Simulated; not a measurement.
Timings for CH4LiSi: PBE, CCSD(T) and more

CH4LiSi has 7 atoms, and is taken here as neutral and with spin multiplicity 2. A run at the CCSD(T)/def2-TZVPP level (148 basis functions) took 37 s, on 2 threads of an Arm Neoverse V1.

Neighbour distances: Si–C 1.83 Å, Li–C 1.92 Å, Si–H 1.50 Å, C–H 1.10 Å. Single points, computed with an electronic-structure code. Settings: def2-TZVPP (148 functions); unrestricted. Each one ran with 2 threads of an Arm Neoverse V1.

Method     Energy (hartree)  Correlation energy (hartree)  Wall time  Notes
PBE-D4     −337.22976        –                             2.4 s
r²SCAN-D4  −337.40900        –                             5.5 s
B3LYP-D4   −337.50681        –                             2.8 s
PBE0-D4    −337.27197        –                             2.8 s
ωB97M-V    −337.40331        –                             10 s
CCSD(T)    −336.90783        −0.37039                      37 s       6 frozen orbitals

No ratio to PBE-D4 is drawn for the higher levels, because of different settings or searches for a lower state.

The CCSD(T) run was launched with:
    dft run in.yaml --threads 2 --pin off --events-out ev --progress --plain --max-ram 4352MiB

Times are wall-clock times, each measured once on a shared host, where other jobs can slow it. The times of the program are those of a development build of December 2026. Unless noted, its times include a search for a lower state from other starts. The results hold for the settings shown, and need not be converged.
